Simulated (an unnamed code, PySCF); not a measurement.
# C5H9F3 at 5 levels of theory: results, times and hardware

C5H9F3 (SMILES CCCCC(F)(F)F) has 17 atoms, and is taken here as neutral and with spin multiplicity 1. A run at the CCSD(T)/def2-SVP level (157 basis functions) needed 70 s in the unnamed code, on 4 threads of an Arm Neoverse V1.

Neighbour distances: C–F 1.34 Å, C–C 1.51 to 1.53 Å, C–H 1.09 Å. NMR calculations, computed with PySCF 2.14.0 (with in-house routines). Settings: density fitting. Each one ran with 1 thread of an Arm Neoverse V2.

| Method | Basis | Mean C shielding (ppm) | Mean H shielding (ppm) | HOMO–LUMO gap (eV) | Notes |
| --- | --- | --- | --- | --- | --- |
| revPBE | STO-3G (49 functions) | 191.0 | 32.13 | 10.76 |  |
| PBE0 | def2-SVP (157 functions) | 148.1 | 30.48 | 11.17 | also fields on a grid |

Another geometry was used too. Neighbour distances: C–F 1.36 Å, C–C 1.51 to 1.53 Å, C–H 1.11 Å. Single points, computed with the unnamed code. Hardware for each run: 4 threads of an Arm Neoverse V1.

| Method | Basis | Energy (hartree) | Correlation energy (hartree) | Wall time | Notes |
| --- | --- | --- | --- | --- | --- |
| MP2 | def2-TZVPP (374 functions) | −494.73020 | −1.60319 | 11 s | 8 frozen orbitals |
| CCSD(T) | def2-SVP (157 functions) | −493.89735 | −1.35576 | 70 s | 8 frozen orbitals |

No cost ratio is given, since the runs differ in settings.

Neighbour distances: C–F 1.34 Å, C–C 1.51 to 1.53 Å, C–H 1.09 Å. Single point, computed with the unnamed code. Settings: def2-SVP (157 functions); no search from other starts. r²SCAN-D4 took 2.4 s on 4 threads of an Arm Neoverse V1. Result: energy −494.88748 hartree.

The CCSD(T)/def2-SVP run was launched with `dft run input.yaml --threads 4 --pin off --max-ram 7830MiB --events-out events.jsonl --progress --plain --runs-dir runs`.

Times are wall-clock times, each measured once on a host shared with other jobs, which makes it rough. The unnamed code was a development build of December 2026, and later builds may differ in speed. Unless noted, its times include a search for a lower state from other starts. The results hold for the settings shown, and need not be converged.
